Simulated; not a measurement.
# The cost of calculations on SnH4OF

SnH4OF has 7 atoms, and is taken here as neutral and with spin multiplicity 2. A geometry optimisation at the B3LYP-D4/def2-SVP level (74 basis functions) finished in 53 s, on 2 threads of an Arm Neoverse V2. Every run below took under a minute.

Neighbour distances at the start: Sn–O 2.01 Å, Sn–H 1.75 to 1.76 Å, F–H 0.94 Å, O–H 0.98 Å. No bond of normal length joins SnH3O and HF, which come within 2.65 Å. Geometry optimisation, computed with an electronic-structure code. Settings: def2-SVP (74 functions); unrestricted; core potential. B3LYP-D4 took 53 s on 2 threads of an Arm Neoverse V2. Result: energy −391.67493 hartree, dipole 2.55 D.

Neighbour distances at the start: Sn–O 2.03 Å, Sn–H 1.75 to 1.76 Å, F–H 0.93 Å, O–H 0.98 Å. No bond of normal length joins SnH3O and HF, which come within 2.91 Å. Geometry optimisation, computed with an electronic-structure code. Settings: def2-SVP (74 functions); unrestricted; core potential. PBE took 9.6 s on 2 threads of an Arm Neoverse V2. Result: energy −391.39470 hartree, dipole 2.51 D.

The B3LYP-D4 run was launched with `dft run input.yaml --threads 2 --pin off --max-ram 3072MiB --backend cpu --events-out ev --progress --plain --runs-dir out`.

Each time is the wall time of a single run on a host shared with other jobs, which makes it rough. The program was a development build of December 2026, and later builds may differ in speed. Unless noted, its times include a search for a lower state from other starts. Results belong to these settings; their convergence is not shown here.
